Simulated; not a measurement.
# C2H2BO: results and run times by method

C2H2BO has 6 atoms, and is taken here with a charge of +1 and with spin multiplicity 1. A run at the CCSD(T)/def2-TZVPP level (152 basis functions) took 17 s, on 2 threads of an Arm Neoverse V1. Every run below took under a minute.

Neighbour distances: C–O 1.15 to 1.41 Å, B–C 1.41 Å, C–H 1.08 Å, B–H 1.17 Å. Single points, computed with an electronic-structure code. Settings: def2-TZVPP (152 functions). Each run used 2 threads of an Arm Neoverse V1.
- PBE-D4: 1.1 s; energy −176.84296 hartree
- r²SCAN-D4: 2.6 s; energy −176.95554 hartree
- B3LYP-D4: 1.6 s; energy −177.07393 hartree
- PBE0-D4: 1.6 s; energy −176.84597 hartree, HOMO–LUMO gap 5.06 eV
- ωB97M-V: 4.9 s; energy −177.00654 hartree
- CCSD(T) (4 frozen orbitals): 17 s; energy −176.69468 hartree, correlation energy −0.62385 hartree

At the same numerical settings on the same kind of machine, r²SCAN-D4 took about 2.2 times as long as PBE-D4, ωB97M-V about 4.2 times and CCSD(T) about 14 times.

The CCSD(T) run was launched with `dft run in.yaml --threads 2 --pin off --events-out ev --progress --plain --max-ram 4352MiB`.

Each time is the wall time of a single run on a shared host, where other jobs can slow it. The program was a development build of December 2026, and later builds may differ in speed. Unless noted, its times include a search for a lower state from other starts. Results belong to these settings; their convergence is not shown here.
